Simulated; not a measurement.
CH5GaO2 at 10 levels of theory: results, times and hardware

CH5GaO2 (SMILES C[O][GaH][OH]) has 9 atoms, and is taken here as neutral and with spin multiplicity 1. A run at the CCSD(T)/def2-QZVPP level (410 basis functions) finished in 30 s, on one NVIDIA H100 GPU and 2 threads of an AMD EPYC 7R13 (Zen 3). Every run below took under a minute.

Neighbour distances include: Ga–O 1.77 to 1.79 Å, C–O 1.41 Å, Ga–H 1.55 Å, O–H 0.96 Å. Single points, run with an electronic-structure code.

Method      Basis                       Energy (hartree)  Correlation energy (hartree)  HOMO–LUMO gap (eV)  Dipole (D)  Wall time  Hardware                                            Notes
LDA         def2-TZVPP (211 functions)  −2112.04737       –                             4.87                –           1.2 s      2 threads, AMD EPYC 7R13 (Zen 3)
BLYP-D4     def2-TZVPP (211 functions)  −2116.57549       –                             4.92                –           2.1 s      2 threads, AMD EPYC 7R13 (Zen 3)
B97M-V      def2-TZVPP (211 functions)  −2116.12420       –                             5.43                –           8.5 s      2 threads, AMD EPYC 7R13 (Zen 3)
r²SCAN-D4   def2-TZVPP (211 functions)  −2116.43246       –                             5.57                1.54        4.1 s      2 threads, AMD EPYC 7R13 (Zen 3)                    also forces
HSE06-D4    def2-TZVPP (211 functions)  −2116.06813       –                             6.47                –           3.5 s      2 threads, AMD EPYC 7R13 (Zen 3)
PBE0-D4     def2-TZVPP (211 functions)  −2116.07817       –                             7.24                –           3.0 s      2 threads, AMD EPYC 7R13 (Zen 3)
r²SCANh-D4  def2-TZVPP (211 functions)  −2116.40980       –                             6.40                –           5.5 s      2 threads, AMD EPYC 7R13 (Zen 3)
B2PLYP      def2-TZVPP (211 functions)  −2116.04333       –                             –                   –           5.5 s      2 threads, AMD EPYC 7R13 (Zen 3)                    12 frozen orbitals
RPA@PBE     def2-TZVPP (211 functions)  −2115.19652       −1.38726                      –                   –           7.0 s      2 threads, AMD EPYC 7R13 (Zen 3)                    12 frozen orbitals
CCSD(T)     def2-TZVPP (211 functions)  −2114.81375       −0.93479                      –                   –           7.5 s      1 × NVIDIA H100 + 2 threads, AMD EPYC 7R13 (Zen 3)  12 frozen orbitals
CCSD(T)     def2-QZVPP (410 functions)  −2115.14300       −1.21366                      –                   –           30 s       1 × NVIDIA H100 + 2 threads, AMD EPYC 7R13 (Zen 3)  12 frozen orbitals

On like hardware and at like settings, PBE0-D4/def2-TZVPP took about 2.4 times as long as LDA/def2-TZVPP, B2PLYP/def2-TZVPP about 4.4 times and RPA@PBE/def2-TZVPP about 5.6 times. No ratio to LDA/def2-TZVPP is drawn for r²SCAN-D4/def2-TZVPP, CCSD(T)/def2-TZVPP or CCSD(T)/def2-QZVPP, since the runs differ in hardware or settings.

The CCSD(T)/def2-QZVPP run was launched with:
    dft run in.yaml --threads 2 --pin off --events-out ev --progress --plain --max-ram 32768MiB --backend cuda --devices 0, --max-vram 18GiB

Each time is the wall time of a single run on a shared host, where other jobs can slow it. Other jobs may have used the GPU too. The times of the program are those of a development build of December 2026. Unless noted, its times include a search for a lower state from other starts. The results hold for the settings shown, and need not be converged.
